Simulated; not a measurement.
# Timings for GaSiH2OClF2: HF and r²SCAN

GaSiH2OClF2 (SMILES O[SiH](F)[Ga]([F])[Cl]) has 8 atoms, and is taken here as neutral and with spin multiplicity 1. A run at the r²SCAN-D4/def2-SVP level (120 basis functions) needed 2.8 s, on 2 threads of an Arm Neoverse V2.

Neighbour distances include: Ga–Cl 2.11 Å, Ga–Si 2.40 Å, Ga–F 1.83 Å, Si–F 1.60 Å. Single points, computed with an electronic-structure code. Hardware for each run: 2 threads of an Arm Neoverse V2.
- r²SCAN-D4 (def2-SVP, 120 functions; no search from other starts): 2.8 s; energy −2949.98894 hartree, HOMO–LUMO gap 4.81 eV
- HF (STO-3G, 53 functions): 0.44 s; energy −2912.25080 hartree

No ratio is drawn from the two times, since the runs differ in settings.

The r²SCAN-D4/def2-SVP run was launched with `dft run input.yaml --threads 2 --pin off --max-ram 4350MiB --events-out events.jsonl --progress --plain --runs-dir runs`.

Times are wall-clock times, each measured once on a shared host, where other jobs can slow it. The program was a development build of December 2026, and later builds may differ in speed. Unless noted, its times include a search for a lower state from other starts. Results belong to these settings; their convergence is not shown here.
